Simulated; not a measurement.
# Timings for CH6BNS: LDA, CCSD(T) and more

CH6BNS (SMILES BSCN) has 10 atoms, and is taken here as neutral and with spin multiplicity 1. A run at the CCSD(T)/def2-TZVPP level (219 basis functions) took 89 s, on 2 threads of an Arm Neoverse V1. Every run below took under five minutes.

Neighbour distances include: C–S 1.82 Å, B–S 1.76 Å, C–N 1.44 Å, N–H 1.01 Å. Single points, run with an electronic-structure code. Each one ran with 2 threads of an Arm Neoverse V1.

| Method | Basis | Energy (hartree) | Correlation energy (hartree) | HOMO–LUMO gap (eV) | Dipole (D) | Wall time | Notes |
| --- | --- | --- | --- | --- | --- | --- | --- |
| LDA | def2-TZVPP (219 functions) | −517.06664 | – | 3.73 | – | 1.6 s |  |
| BLYP-D4 | def2-TZVPP (219 functions) | −519.52448 | – | 3.93 | – | 2.6 s |  |
| B97M-V | def2-TZVPP (219 functions) | −519.47111 | – | 4.60 | – | 12 s |  |
| r²SCAN-D4 | def2-TZVPP (219 functions) | −519.46950 | – | 4.49 | 2.68 | 6.0 s | also forces |
| HSE06-D4 | def2-TZVPP (219 functions) | −519.27157 | – | 5.47 | – | 3.6 s |  |
| PBE0-D4 | def2-TZVPP (219 functions) | −519.28682 | – | 6.26 | – | 3.4 s |  |
| r²SCANh-D4 | def2-TZVPP (219 functions) | −519.46306 | – | 5.36 | – | 6.0 s |  |
| PBE-QIDH | def2-TZVPP (219 functions) | −519.17819 | – | – | – | 7.0 s | 8 frozen orbitals |
| MP2 | def2-QZVPP (421 functions) | −518.82266 | −0.71869 | – | – | 24 s | 8 frozen orbitals |
| RPA@PBE | def2-TZVPP (219 functions) | −519.17917 | −1.13665 | – | – | 6.0 s | 8 frozen orbitals |
| CCSD(T) | def2-TZVPP (219 functions) | −518.83244 | −0.74559 | – | – | 89 s | 8 frozen orbitals |

With matching settings and hardware, PBE-QIDH/def2-TZVPP took about 4.5 times as long as LDA/def2-TZVPP, RPA@PBE/def2-TZVPP about 3.9 times and CCSD(T)/def2-TZVPP about 57 times. No ratio to LDA/def2-TZVPP is drawn for r²SCAN-D4/def2-TZVPP or MP2/def2-QZVPP, since the runs differ in settings.

The CCSD(T)/def2-TZVPP run was launched with `dft run in.yaml --threads 2 --pin off --events-out ev --progress --plain --max-ram 4352MiB`.

Each time is the wall time of a single run on a shared host, where other jobs can slow it. The times of the program are those of a development build of December 2026. Unless noted, its times include a search for a lower state from other starts. The results hold for the settings shown, and need not be converged.
